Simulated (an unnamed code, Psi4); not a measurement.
Li2H2S2 at 10 levels of theory: results, times and hardware

Li2H2S2 has 6 atoms, and is taken here with a charge of +1 and with spin multiplicity 2.

Neighbour distances: Li–S 2.33 Å, Li–Li 2.82 Å, S–H 1.32 Å. Single points, computed with Psi4 1.11. Settings: def2-TZVP (114 functions); unrestricted.

Method      Energy (hartree)  Correlation energy (hartree)  Wall time  Hardware                                               Notes
HF          −811.00651        –                             6.0 s      1 thread, AMD EPYC 7R43 (Zen 3)
ωB97X       −812.47236        –                             31 s       1 thread, Intel Xeon 6975P-C (Granite Rapids)          also forces
DSD-PBEP86  −811.82820        –                             21 s       1 thread, Intel Xeon 6975P-C (Granite Rapids)          10 frozen orbitals; density fitting for correlation
MP2         −811.41669        −0.41019                      15 s       1 thread, AMD EPYC 7R43 (Zen 3)                        10 frozen orbitals
MP3         −811.46669        −0.46018                      23 s       1 thread, Intel Xeon 6975P-C (Granite Rapids)          10 frozen orbitals
CCSD        −811.46980        −0.46329                      1.8 min    1 thread, Intel Xeon Platinum 8488C (Sapphire Rapids)  10 frozen orbitals

No ratio to HF is drawn for the higher levels, since the runs differ in hardware or settings. MP2 gives 89 % of the correlation energy of CCSD.

Another geometry was used too. Neighbour distances: Li–S 2.32 Å, Li–Li 2.61 Å, S–H 1.35 Å. Single points, computed with the unnamed code. Settings: unrestricted. Hardware for each run: 4 threads of an Arm Neoverse V2.

Method     Basis                       Energy (hartree)  Correlation energy (hartree)  Notes
PBE-D4     def2-TZVP (114 functions)   −812.10506        –                             no search from other starts; started from an earlier run
r²SCAN-D4  def2-TZVP (114 functions)   −812.42727        –                             no search from other starts; started from an earlier run
PBE0-D4    def2-TZVP (114 functions)   −812.17145        –
CCSD(T)    def2-TZVPP (150 functions)  −811.49977        −0.49265                      10 frozen orbitals; no search from other starts; started from an earlier run

No ratio to PBE-D4/def2-TZVP is drawn for r²SCAN-D4/def2-TZVP, PBE0-D4/def2-TZVP or CCSD(T)/def2-TZVPP, because of different settings or a start from an earlier run. The T1 diagnostic reaches 0.061, so coupled cluster is less dependable here than usual.

The CCSD(T)/def2-TZVPP run was launched with:
    dft run in.yaml --threads 4 --pin off --events-out ev --progress --plain --max-ram 3916MiB

Times are wall-clock times, each measured once on a shared host, where other jobs can slow it. The unnamed code was a development build of December 2026. The results hold for the settings shown, and need not be converged.
